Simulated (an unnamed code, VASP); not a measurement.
# What HSE06 cost for In5Ga3As3P5

The system is an interface cell of composition In5Ga3As3P5. A run at the HSE06 level (16 atoms, 4×4×1 k mesh) took 23 s in the unnamed code, on one NVIDIA H100 GPU and 4 threads of an AMD EPYC 7R13 (Zen 3).

Cell: 16 atoms, edges of 4.156, 4.156 and 22.855 Å, angles of 90°. Single points with forces, populations and analysis of states, computed with the unnamed code. Settings: a 4×4×1 k mesh; no spin polarisation. Each run used one NVIDIA H100 GPU and 4 threads of an AMD EPYC 7R13 (Zen 3).
- r²SCAN (plane waves to 500 eV with PAW): 4.0 s; gap 0.84 eV, largest force 0.046 eV/Å
- HSE06 (plane waves to 420 eV with PAW): 23 s; gap 1.19 eV, largest force 0.025 eV/Å

No cost ratio is given, since the runs differ in settings.

The cell is the same as above. Single points with forces and stress, run with VASP 6.6.1. Settings: no spin polarisation.
- PBEsol (plane waves to 400 eV with PAW (As, Ga_d, In_d, P); 6×6×1 mesh): gap 0.33 eV, largest force 0.016 eV/Å
- r²SCAN (plane waves to 440 eV with PAW (As, Ga_d, In_d, P); 4×4×1 mesh; also fields on a grid): gap 0.83 eV, largest force 0.037 eV/Å

The HSE06 run was launched with `dft run in.yaml --threads 4 --pin off --max-ram 42750MiB --runs-dir r --events-out ev --progress --plain --backend cuda --devices 0, --max-vram 37GiB`.

Each time is the wall time of a single run on a host shared with other jobs, which makes it rough. Other jobs may have used the GPU too. The unnamed code was a development build of December 2026, and later builds may differ in speed. Gaps lie between the cell's highest filled and lowest empty level on the k mesh. The results hold for the settings shown, and need not be converged.
